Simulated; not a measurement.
# Timings for Al3H: PBE, CCSDT(Q) and more

Al3H has 4 atoms, and is taken here as neutral and with spin multiplicity 3, which need not be its ground state. A run at the CCSDT(Q)/cc-pVTZ level (116 basis functions) took 33 s, on one NVIDIA H100 GPU and 2 threads of an AMD EPYC 7R13 (Zen 3). Every run below took under a minute.

Neighbour distances: Al–Al 2.59 Å, Al–H 1.87 Å. Single points, run with an electronic-structure code.

| Method | Basis | Energy (hartree) | Correlation energy (hartree) | Wall time | Hardware | Notes |
| --- | --- | --- | --- | --- | --- | --- |
| PBE | cc-pVTZ (116 functions) | −727.42901 | – | 8.5 s | 1 × NVIDIA H100 + 2 threads, AMD EPYC 7R13 (Zen 3) | unrestricted |
| B97M-V | cc-pVTZ (116 functions) | −727.65824 | – | 9.0 s | 1 × NVIDIA H100 + 2 threads, AMD EPYC 7R13 (Zen 3) | unrestricted |
| r²SCAN | cc-pVTZ (116 functions) | −727.74542 | – | 11 s | 1 × NVIDIA H100 + 2 threads, AMD EPYC 7R13 (Zen 3) | unrestricted |
| HF | cc-pVTZ (116 functions) | −726.27859 | – | 7.0 s | 1 thread, AMD EPYC 7R13 (Zen 3) | unrestricted |
| B3LYP | cc-pVTZ (116 functions) | −727.88942 | – | 7.5 s | 1 × NVIDIA H100 + 2 threads, AMD EPYC 7R13 (Zen 3) | unrestricted |
| PBE0 | cc-pVTZ (116 functions) | −727.49006 | – | 11 s | 1 × NVIDIA H100 + 2 threads, AMD EPYC 7R13 (Zen 3) | unrestricted |
| ωB97M-V | cc-pVTZ (116 functions) | −727.77529 | – | 7.5 s | 1 × NVIDIA H100 + 2 threads, AMD EPYC 7R13 (Zen 3) | unrestricted |
| B2PLYP | cc-pVTZ (116 functions) | −727.47233 | – | 8.5 s | 1 × NVIDIA H100 + 2 threads, AMD EPYC 7R13 (Zen 3) | 15 frozen orbitals; unrestricted |
| MP2 | 6-31G* (59 functions) | −726.34872 | −0.15318 | 3.2 s | 1 thread, Arm Neoverse N1 | 15 frozen orbitals; restricted open-shell; density fitting |
| RPA@PBE | cc-pVTZ (116 functions) | −726.65019 | −0.40480 | 9.5 s | 1 × NVIDIA H100 + 2 threads, AMD EPYC 7R13 (Zen 3) | 15 frozen orbitals; unrestricted |
| MRCISD+Q(10,10) | cc-pVDZ (59 functions) | −726.46262 | – | 38 s | 1 thread, Arm Neoverse N1 | frozen core; restricted open-shell |
| CCSD(T) | cc-pVTZ (116 functions) | −726.51359 | −0.23499 | 23 s | 1 × NVIDIA H100 + 2 threads, AMD EPYC 7R13 (Zen 3) | 15 frozen orbitals; unrestricted |
| CCSDT(Q) | cc-pVTZ (116 functions) | −726.51780 | −0.23920 | 33 s | 1 × NVIDIA H100 + 2 threads, AMD EPYC 7R13 (Zen 3) | 15 frozen orbitals; unrestricted |

No ratio to PBE/cc-pVTZ is drawn for the higher levels, because of different hardware or settings or searches for a lower state. ⟨S²⟩ of the unrestricted determinant reaches 2.28, against 2.00 for a pure spin state. CCSDT(Q)/cc-pVTZ lies 4.21 millihartree below CCSD(T)/cc-pVTZ. The T1 diagnostic reaches 0.062, so coupled cluster is less dependable here than usual. A busy host probably lengthened several of these runs.

The CCSDT(Q)/cc-pVTZ run was launched with `dft run in.yaml --threads 2 --pin off --events-out ev --progress --plain --max-ram 24576MiB --backend cuda --devices 0, --max-vram 18GiB`.

Each time is the wall time of a single run on a host shared with other jobs, which makes it rough. Other jobs may have used the GPU too. The program was a development build of December 2026, and later builds may differ in speed. Unless noted, its times include a search for a lower state from other starts. Results belong to these settings; their convergence is not shown here.
